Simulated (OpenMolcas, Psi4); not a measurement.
# How long does CCSD(T) take for Si4H10?

Si4H10 (SMILES [SiH3][SiH]([SiH3])[SiH3]) has 14 atoms, and is taken here as neutral and with spin multiplicity 3, which need not be its ground state. A run at the CCSD(T)/6-31G* level (92 basis functions) took 88 s in Psi4, on 1 thread of an AMD EPYC 9R45 (Zen 5).

Neighbour distances: Si–Si 2.34 Å, Si–H 1.49 Å. Single points, computed with Psi4 1.11. Settings: 6-31G* (92 functions); unrestricted.

| Method | Energy (hartree) | Correlation energy (hartree) | Dipole (D) | Wall time | Hardware | Notes |
| --- | --- | --- | --- | --- | --- | --- |
| PBE | −1163.04726 | – | 0.17 | 3.9 min | 1 thread, AMD EPYC 7R43 (Zen 3) |  |
| r²SCAN | −1163.55536 | – | 0.23 | 2.6 min | 1 thread, Intel Xeon 6975P-C (Granite Rapids) | also forces |
| HF | −1161.21810 | – | 0.87 | 3.6 s | 1 thread, AMD EPYC 9R45 (Zen 5) |  |
| B3LYP | −1163.75106 | – | 0.27 | 75 s | 1 thread, Intel Xeon 6975P-C (Granite Rapids) | also forces |
| PBE0 | −1163.16888 | – | 0.27 | 81 s | 1 thread, Intel Xeon 6975P-C (Granite Rapids) | also forces |
| ωB97M-V | −1163.53054 | – | 0.37 | 31 min | 1 thread, Intel Xeon Platinum 8175M (Skylake) |  |
| DSD-PBEP86 | −1162.40268 | – | – | 2.2 min | 1 thread, Intel Xeon Platinum 8175M (Skylake) | 20 frozen orbitals; density fitting for correlation |
| MP2 | −1161.53501 | −0.31690 | – | 7.2 s | 1 thread, AMD EPYC 9R45 (Zen 5) | 20 frozen orbitals |
| MP3 | −1161.59555 | −0.37745 | – | 26 s | 1 thread, Intel Xeon Platinum 8175M (Skylake) | 20 frozen orbitals |
| CCSD | −1161.61715 | −0.39905 | – | 59 s | 1 thread, AMD EPYC 9R45 (Zen 5) | 20 frozen orbitals |
| CCSD(T) | −1161.63096 | −0.41286 | – | 88 s | 1 thread, AMD EPYC 9R45 (Zen 5) | 20 frozen orbitals |

At the same numerical settings on the same kind of machine, PBE0 took about 0.52 times as long as r²SCAN. A ratio under one can come from fewer iterations or a quieter host. No ratio to r²SCAN is drawn for some of the others, since the runs differ in hardware and settings. MP2 gives 77 % of the correlation energy of CCSD(T). The T1 diagnostic reaches 0.061, so coupled cluster is less dependable here than usual.

The geometry is the same as above. Single points, run with OpenMolcas 26.06. Settings: 6-31G* (92 functions). Each one ran with 1 thread of an Arm Neoverse V2.

| Method | Energy (hartree) | Dipole (D) | Notes |
| --- | --- | --- | --- |
| PBE | −1163.04743 | 0.31 | unrestricted |
| r²SCAN | −1163.55546 | 0.23 | unrestricted |
| HF | −1161.21864 | 0.94 | unrestricted |
| PBE0 | −1163.16970 | 0.26 | unrestricted |
| CCSD(T) | −1161.63167 | – | 20 frozen orbitals; restricted open-shell |

The CCSD(T) (Psi4) run was launched with `psi4 -i input.in -o input.out -n 1`.

Each time is the wall time of a single run on a host shared with other jobs, which makes it rough. Results belong to these settings; their convergence is not shown here.
